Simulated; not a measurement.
# The cost of calculations on Ga16O25

The system is a supercell of composition Ga16O25. A run at the HSE06 level (41 atoms, 1×1×1 shifted k mesh) took 45 s, on 8 threads of an Intel Xeon Platinum 8259CL (Cascade Lake), building on an earlier run. Every run below took under a minute.

Cell: 41 atoms, edges of 5.399, 10.798 and 10.798 Å, angles of 55.9°, 9.82 Å³ per atom. Single points with forces, run with an electronic-structure code. Settings: a 1×1×1 shifted k mesh; no spin polarisation. Hardware for each run: 8 threads of an Intel Xeon Platinum 8259CL (Cascade Lake).

| Method | Basis | Gap (eV) | Largest force (eV/Å) | Wall time | Notes |
| --- | --- | --- | --- | --- | --- |
| LDA | PAW (an earlier set), 420 eV | 2.74 | 0.537 | 3.6 s |  |
| PBE | PAW (an earlier set), 550 eV | 2.84 | 0.025 | 5.0 s |  |
| r²SCAN | PAW (an earlier set), 500 eV | 3.48 | 0.353 | 6.3 s |  |
| HSE06 | PAW (an earlier set), 420 eV | 4.73 | 1.133 | 45 s | started from an earlier run; also populations and analysis of states |

No ratio to PBE is drawn for r²SCAN or HSE06, since the runs differ in settings. From LDA to HSE06 the gap goes from 2.74 to 4.73 eV. At one k point in this cell, the results of HSE06 may be off.

The HSE06 run was launched with `dft run input.yaml --threads 8 --pin off --max-ram 18841MiB --backend cpu --events-out ev --progress --plain --runs-dir out`.

Each time is the wall time of a single run on a shared host, where other jobs can slow it. The program was a development build of December 2026, and later builds may differ in speed. Gaps lie between the cell's highest filled and lowest empty level on the k mesh. The 1×1×1 mesh is coarse, and a denser one would cost more. Results belong to these settings; their convergence is not shown here.
